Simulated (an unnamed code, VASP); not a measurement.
# Ti6Si12 at 2 levels of theory: results, times and hardware

The system is a slab of composition Ti6Si12. A relaxation of the atoms at the r²SCAN level (18 atoms, 7×7×1 k mesh) took 98 s in the unnamed code, on 4 threads of an AMD EPYC 9R45 (Zen 5).

Starting cell: 18 atoms, edges of 4.757, 4.757 and 24.657 Å, angles of 90°, 90° and 119.6°. Relaxation of the atoms, computed with the unnamed code. Settings: plane waves to 500 eV with PAW (an earlier set); a 7×7×1 k mesh; no spin polarisation. r²SCAN took 98 s on 4 threads of an AMD EPYC 9R45 (Zen 5). Result: no gap.

Another structure of this composition, at the start: 18 atoms, edges of 4.780, 4.780 and 24.708 Å, angles of 90°, 90° and 119.6°. Relaxation of the atoms, computed with VASP 6.6.1. Settings: plane waves to 450 eV with PAW (Si, Ti_sv); a 7×7×1 k mesh; no spin polarisation; PBE. Result: no gap.

The r²SCAN run was launched with `dft run input.yaml --threads 4 --pin off --max-ram 12288MiB --backend cpu --events-out ev --progress --plain --runs-dir out`.

Each time is the wall time of a single run on a host shared with other jobs, which makes it rough. The unnamed code was a development build of December 2026, and later builds may differ in speed. Results belong to these settings; their convergence is not shown here.
